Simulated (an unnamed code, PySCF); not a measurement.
# C6H7P at 4 levels of theory: results, times and hardware

C6H7P (SMILES Cc1ccpcc1) has 14 atoms, and is taken here as neutral and with spin multiplicity 1. A run at the CCSD(T)/def2-SVP level (137 basis functions) took 38 s in the unnamed code, on 2 threads of an Intel Xeon at 2.7 GHz.

Neighbour distances: C–P 1.75 Å, C–C 1.40 to 1.51 Å, C–H 1.10 to 1.11 Å. Single points, computed with the unnamed code. Each run used 2 threads of an Intel Xeon at 2.7 GHz.

| Method | Basis | Energy (hartree) | Correlation energy (hartree) | Wall time | Notes |
| --- | --- | --- | --- | --- | --- |
| MP2 | def2-TZVPP (326 functions) | −573.21195 | −1.11557 | 25 s | 11 frozen orbitals |
| CCSD(T) | def2-SVP (137 functions) | −572.73915 | −1.01039 | 38 s | 11 frozen orbitals |

No ratio is drawn from the two times, since the runs differ in settings.

Another geometry was used too. Neighbour distances: C–P 1.73 Å, C–C 1.38 to 1.50 Å, C–H 1.08 to 1.09 Å. NMR calculation, computed with PySCF 2.14.0 (with in-house routines). Settings: 6-311G** (176 functions); density fitting; ωB97X-D on 1 thread of an Arm Neoverse V1. Result: mean C shielding 60.2 ppm, mean H shielding 26.09 ppm, HOMO–LUMO gap 8.91 eV.

Neighbour distances: C–P 1.73 Å, C–C 1.38 to 1.50 Å, C–H 1.08 to 1.09 Å. Single point, computed with the unnamed code. Settings: def2-SVP (137 functions); no search from other starts. r²SCAN-D4 took 2.6 s on 2 threads of an Intel Xeon at 2.7 GHz. Result: energy −573.75548 hartree.

The CCSD(T)/def2-SVP run was launched with `dft run input.yaml --threads 2 --pin off --max-ram 5220MiB --events-out events.jsonl --progress --plain --runs-dir runs`.

Each time is the wall time of a single run on a shared host, where other jobs can slow it. The times of the unnamed code are those of a development build of December 2026. Unless noted, its times include a search for a lower state from other starts. Results belong to these settings; their convergence is not shown here.
